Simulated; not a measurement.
Timings for MgF2: BLYP, CCSD(T) and more

MgF2 has 3 atoms, and is taken here with a charge of −1 and with spin multiplicity 2. A run at the CCSD(T)/def2-TZVPPD level (115 basis functions) took 14 s, on 4 threads of an AMD EPYC 7B13 (Zen 3), building on an earlier run.

Neighbour distances: Mg–F 1.82 Å. Single points, computed with an electronic-structure code. Settings: unrestricted; no search from other starts; started from an earlier run. Hardware for each run: 4 threads of an AMD EPYC 7B13 (Zen 3).

Method     Basis                        Energy (hartree)  Correlation energy (hartree)  Wall time  Notes
BLYP-D4    def2-TZVPD (115 functions)   −400.02048        –                             1.5 s
revPBE-D4  def2-TZVPD (115 functions)   −399.90897        –                             1.2 s
r²SCAN-D4  def2-TZVPD (115 functions)   −399.91183        –                             1.8 s
BHLYP-D4   def2-TZVPD (115 functions)   −399.94644        –                             1.5 s
LC-ωPBE    def2-TZVPD (115 functions)   −399.84031        –                             1.8 s
ωB97X-V    def2-TZVPD (115 functions)   −399.91063        –                             3.3 s
MP2        def2-TZVPD (115 functions)   −399.44860        −0.72249                      1.5 s      3 frozen orbitals
RPA@PBE    def2-TZVPD (115 functions)   −399.76657        −1.07734                      1.7 s      3 frozen orbitals
CCSD(T)    def2-TZVPPD (115 functions)  −399.46793        −0.74182                      14 s       3 frozen orbitals

No ratio to BLYP-D4/def2-TZVPD is drawn for the higher levels, because of different settings or a start from an earlier run. The highest filled level lies above zero in at least one run, where the extra charge is then held only by the finite basis.

The CCSD(T)/def2-TZVPPD run was launched with:
    dft run in.yaml --threads 4 --pin off --events-out ev --progress --plain --max-ram 3916MiB

Each time is the wall time of a single run on a shared host, where other jobs can slow it. The program was a development build of December 2026, and later builds may differ in speed. Results belong to these settings; their convergence is not shown here.
